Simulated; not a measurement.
GeH4OClF: results and run times by method

GeH4OClF has 8 atoms, and is taken here as neutral and with spin multiplicity 1. A geometry optimisation at the B3LYP-D4/def2-SVP level (98 basis functions) took 25 s, on 2 threads of an Arm Neoverse V2. Every run below took under a minute.

Neighbour distances at the start: Ge–Cl 2.18 Å, Ge–F 1.74 Å, Ge–H 1.53 to 1.54 Å, O–H 0.97 to 0.99 Å. No bond of normal length joins GeH2ClF and H2O, which come within 1.87 Å. Geometry optimisation, run with an electronic-structure code. Settings: def2-SVP (98 functions). B3LYP-D4 took 25 s on 2 threads of an Arm Neoverse V2. Result: energy −2714.27038 hartree, dipole 3.50 D.

Neighbour distances at the start: Ge–Cl 2.16 Å, Ge–F 1.72 Å, Ge–H 1.54 to 1.55 Å, O–H 0.98 to 0.99 Å. No bond of normal length joins GeH2ClF and H2O, which come within 2.12 Å. Geometry optimisation, computed with an electronic-structure code. Settings: def2-SVP (98 functions). PBE took 15 s on 2 threads of an Intel Xeon Platinum 8375C (Ice Lake). Result: energy −2713.51170 hartree, dipole 2.68 D.

The B3LYP-D4 run was launched with:
    dft run input.yaml --threads 2 --pin off --max-ram 3072MiB --backend cpu --events-out ev --progress --plain --runs-dir out

Times are wall-clock times, each measured once on a host shared with other jobs, which makes it rough. The times of the program are those of a development build of December 2026. Unless noted, its times include a search for a lower state from other starts. The results hold for the settings shown, and need not be converged.
